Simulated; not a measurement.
# How long does B3LYP take for C2H3AgFN?

C2H3AgFN (SMILES CC#[N+][Ag-][F]) has 8 atoms, and is taken here as neutral and with spin multiplicity 1. A geometry optimisation at the B3LYP-D4/def2-SVP level (102 basis functions) needed 41 s, on 1 thread of an Arm Neoverse V1.

Neighbour distances at the start include: Ag–F 1.95 Å, Ag–N 2.01 Å, C–N 1.17 Å, C–C 1.45 Å. Geometry optimisations, run with an electronic-structure code. Settings: def2-SVP (102 functions); core potential.
- HF: 17 s on 1 thread of an Intel Xeon 6975P-C (Granite Rapids); energy −377.28238 hartree, dipole 12.85 D
- B3LYP-D4: 41 s on 1 thread of an Arm Neoverse V1; energy −379.46241 hartree, dipole 10.94 D

No ratio is drawn from the two times, since the runs differ in hardware.

The B3LYP-D4 run was launched with `dft run input.yaml --threads 1 --pin off --max-ram 2560MiB --backend cpu --events-out ev --progress --plain --runs-dir out`.

Each time is the wall time of a single run on a shared host, where other jobs can slow it. The program was a development build of December 2026, and later builds may differ in speed. Unless noted, its times include a search for a lower state from other starts. The results hold for the settings shown, and need not be converged.
